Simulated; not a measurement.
# Cs3H4: results and run times by method

Cs3H4 has 7 atoms, and is taken here with a charge of −1 and with spin multiplicity 1. A run at the CCSD(T)/def2-TZVPPD level (185 basis functions) finished in 59 s, on 4 threads of an Arm Neoverse V2, building on an earlier run.

Neighbour distances: Cs–Cs 4.28 to 4.29 Å, Cs–H 2.68 to 3.09 Å. Single points, run with an electronic-structure code. Settings: no search from other starts; core potential; started from an earlier run. Each run used 4 threads of an Arm Neoverse V2.
- PBE-D4 (def2-TZVPD, 132 functions; also forces): 2.0 s; energy −62.80460 hartree, HOMO–LUMO gap 1.39 eV
- r²SCAN-D4 (def2-TZVPD, 132 functions): 3.3 s; energy −62.80699 hartree, HOMO–LUMO gap 1.76 eV
- PBE0-D4 (def2-TZVPD, 132 functions): 2.3 s; energy −62.78113 hartree, HOMO–LUMO gap 2.55 eV
- ωB97M-V (def2-TZVPD, 132 functions): 12 s; energy −62.55457 hartree, HOMO–LUMO gap 4.75 eV
- PBE-QIDH (def2-TZVPD, 132 functions; no frozen orbitals): 2.6 s; energy −62.57474 hartree
- CCSD(T) (def2-TZVPPD, 185 functions; no frozen orbitals): 59 s; energy −62.39154 hartree, correlation energy −0.62180 hartree

No ratio to PBE-D4/def2-TZVPD is drawn for the higher levels, since the runs differ in settings.

The CCSD(T)/def2-TZVPPD run was launched with `dft run in.yaml --threads 4 --pin off --events-out ev --progress --plain --max-ram 3916MiB`.

Each time is the wall time of a single run on a host shared with other jobs, which makes it rough. The times of the program are those of a development build of December 2026. Results belong to these settings; their convergence is not shown here.
